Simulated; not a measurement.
# What PBE0 and CCSD(T) cost for Si2PH3

Si2PH3 has 6 atoms, and is taken here as neutral and with spin multiplicity 1. A run at the CCSD(T)/def2-TZVP level (129 basis functions) finished in 21 s, on 1 thread of an Intel Xeon at 2.5 GHz (Skylake/Cascade Lake). Every run below took under a minute.

Neighbour distances: Si–P 2.13 to 2.19 Å, Si–Si 2.55 Å, Si–H 1.49 to 1.61 Å. Single points, computed with an electronic-structure code. Hardware for each run: 1 thread of an Intel Xeon at 2.5 GHz (Skylake/Cascade Lake).

| Method | Basis | Energy (hartree) | Correlation energy (hartree) | HOMO–LUMO gap (eV) | Dipole (D) | Wall time | Notes |
| --- | --- | --- | --- | --- | --- | --- | --- |
| PBE0 | def2-TZVPD (156 functions) | −921.76221 | – | 4.67 | 1.27 | 12 s | also forces |
| CCSD(T) | def2-TZVP (129 functions) | −920.76377 | −0.43371 | – | – | 21 s | 15 frozen orbitals |

No ratio is drawn from the two times, since the runs differ in settings.

The CCSD(T)/def2-TZVP run was launched with `dft run input.yaml --threads 1 --pin off --max-ram 2610MiB --events-out events.jsonl --progress --plain --runs-dir runs`.

Times are wall-clock times, each measured once on a host shared with other jobs, which makes it rough. The times of the program are those of a development build of December 2026. Unless noted, its times include a search for a lower state from other starts. Results belong to these settings; their convergence is not shown here.
